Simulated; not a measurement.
# BePH at 14 levels of theory: results, times and hardware

BePH has 3 atoms, and is taken here as neutral and with spin multiplicity 3, which need not be its ground state. A run at the CCSD(T)/def2-QZVPP level (136 basis functions) took 4.1 s, on 4 threads of an Arm Neoverse V2. Every run below took under a minute.

Neighbour distances: Be–P 2.04 Å, Be–H 1.34 Å. Single points, computed with an electronic-structure code.

| Method | Basis | Energy (hartree) | Correlation energy (hartree) | Dipole (D) | Wall time | Hardware | Notes |
| --- | --- | --- | --- | --- | --- | --- | --- |
| LDA | 6-31G (24 functions) | −355.08695 | – | – | 0.36 s | 1 thread, Arm Neoverse V1 | unrestricted |
| PBE | 6-31G (24 functions) | −356.39301 | – | – | 0.54 s | 1 thread, Arm Neoverse V1 | unrestricted |
| r²SCAN | 6-31G (24 functions) | −356.55032 | – | 0.68 | 1.4 s | 1 thread, Arm Neoverse V1 | unrestricted; also forces |
| HF | 6-31G (24 functions) | −355.88957 | – | – | 0.18 s | 1 thread, Arm Neoverse V1 | unrestricted |
| B3LYP | 6-31G (24 functions) | −356.61843 | – | – | 0.69 s | 1 thread, Arm Neoverse V1 | unrestricted |
| PBE0 | 6-31G (24 functions) | −356.43268 | – | 0.69 | 0.69 s | 1 thread, Arm Neoverse V1 | unrestricted; also forces |
| ωB97X-V | 6-31G (24 functions) | −356.52741 | – | – | 2.6 s | 1 thread, Arm Neoverse V1 | unrestricted |
| B2PLYP | 6-31G (24 functions) | −356.41492 | – | – | 0.66 s | 1 thread, Arm Neoverse V1 | 6 frozen orbitals; unrestricted |
| RPA@PBE | 6-31G (24 functions) | −356.00080 | −0.12119 | – | 0.96 s | 1 thread, Arm Neoverse V1 | 6 frozen orbitals; unrestricted |
| SC-NEVPT2(6,5) | cc-pVDZ (37 functions) | −356.04055 | – | – | 1.3 s | 1 thread, Arm Neoverse V1 | frozen core; restricted open-shell; also forces |
| CCSD(T) | 6-31G (24 functions) | −355.95370 | −0.06413 | – | 1.3 s | 1 thread, Arm Neoverse V1 | 5 frozen orbitals; unrestricted; also forces |
| CCSD(T) | def2-QZVPP (136 functions) | −356.13565 | −0.18847 | – | 4.1 s | 4 threads, Arm Neoverse V2 | 6 frozen orbitals; unrestricted |
| CCSDT(Q) | 6-31G (24 functions) | −355.95332 | −0.06375 | – | 2.2 s | 1 thread, Arm Neoverse V1 | 6 frozen orbitals; unrestricted |
| CCSDTQ | 6-31G (24 functions) | −355.95332 | −0.06375 | – | 19 s | 1 thread, Arm Neoverse V1 | 6 frozen orbitals; unrestricted |
| full CI | 6-31G (24 functions) | −355.95332 | – | – | 13 s | 1 thread, Arm Neoverse V1 | 6 frozen orbitals; restricted open-shell |

No ratio to PBE/6-31G is drawn for the higher levels, because of different hardware or settings or searches for a lower state.

The CCSD(T)/def2-QZVPP run was launched with `dft run in.yaml --threads 4 --pin off --events-out ev --progress --plain --max-ram 9574MiB`.

Each time is the wall time of a single run on a shared host, where other jobs can slow it. The program was a development build of December 2026, and later builds may differ in speed. Unless noted, its times include a search for a lower state from other starts. Results belong to these settings; their convergence is not shown here.
